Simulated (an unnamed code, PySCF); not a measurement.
# C4H8BFN2 at 4 levels of theory: results, times and hardware

C4H8BFN2 (SMILES C=C(F)C([BH2-][NH3+])C#N) has 16 atoms, and is taken here as neutral and with spin multiplicity 1. A run at the CCSD(T)/def2-SVP level (152 basis functions) finished in 44 s in the unnamed code, on 4 threads of an Arm Neoverse V1.

Neighbour distances include: C–F 1.37 Å, C–N 1.16 Å, C–C 1.33 to 1.50 Å, B–N 1.63 Å. Single points, computed with the unnamed code. Hardware for each run: 4 threads of an Arm Neoverse V1.

| Method | Basis | Energy (hartree) | Correlation energy (hartree) | Wall time | Notes |
| --- | --- | --- | --- | --- | --- |
| MP2 | def2-TZVPP (360 functions) | −390.71453 | −1.41985 | 11 s | 8 frozen orbitals |
| CCSD(T) | def2-SVP (152 functions) | −390.08862 | −1.24547 | 44 s | 8 frozen orbitals |

No cost ratio is given, since the runs differ in settings.

Another geometry was used too. Neighbour distances include: C–F 1.36 Å, C–N 1.15 Å, C–C 1.32 to 1.49 Å, B–N 1.64 Å. NMR calculation with field gradients, computed with PySCF 2.14.0 (with in-house routines). Settings: pcSseg-1 (176 functions); density fitting; PBE0. Result: mean C shielding 80.6 ppm, mean H shielding 28.36 ppm, HOMO–LUMO gap 7.02 eV.

Another geometry was used too. Neighbour distances include: C–F 1.37 Å, C–N 1.15 Å, C–C 1.32 to 1.49 Å, B–N 1.63 Å. Single point, run with the unnamed code. Settings: def2-SVP (152 functions); no search from other starts. r²SCAN-D4 took 2.2 s on 4 threads of an Arm Neoverse V1. Result: energy −390.91370 hartree.

The CCSD(T)/def2-SVP run was launched with `dft run input.yaml --threads 4 --pin off --max-ram 7830MiB --events-out events.jsonl --progress --plain --runs-dir runs`.

Each time is the wall time of a single run on a host shared with other jobs, which makes it rough. The times of the unnamed code are those of a development build of December 2026. Unless noted, its times include a search for a lower state from other starts. The results hold for the settings shown, and need not be converged.
